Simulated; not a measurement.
# Timings for C3H2FO: HF and r²SCAN

C3H2FO (SMILES O[C+]=C=CF) has 7 atoms, and is taken here with a charge of +1 and with spin multiplicity 1. A run at the r²SCAN-D4/def2-SVP level (80 basis functions) needed 3.0 s, on 1 thread of an Intel Xeon at 2.5 GHz (Skylake/Cascade Lake). Every run below took under ten seconds.

Neighbour distances include: C–F 1.28 Å, C–O 1.22 Å, C–C 1.24 to 1.34 Å, O–H 0.98 Å. Single points, run with an electronic-structure code. Each run used 1 thread of an Intel Xeon at 2.5 GHz (Skylake/Cascade Lake).
- r²SCAN-D4 (def2-SVP, 80 functions; no search from other starts): 3.0 s; energy −289.80969 hartree
- HF (STO-3G, 27 functions): 0.39 s; energy −284.89471 hartree

No cost ratio is given, since the runs differ in settings.

The r²SCAN-D4/def2-SVP run was launched with `dft run input.yaml --threads 1 --pin off --max-ram 2610MiB --events-out events.jsonl --progress --plain --runs-dir runs`.

Times are wall-clock times, each measured once on a host shared with other jobs, which makes it rough. The times of the program are those of a development build of December 2026. Unless noted, its times include a search for a lower state from other starts. The results hold for the settings shown, and need not be converged.
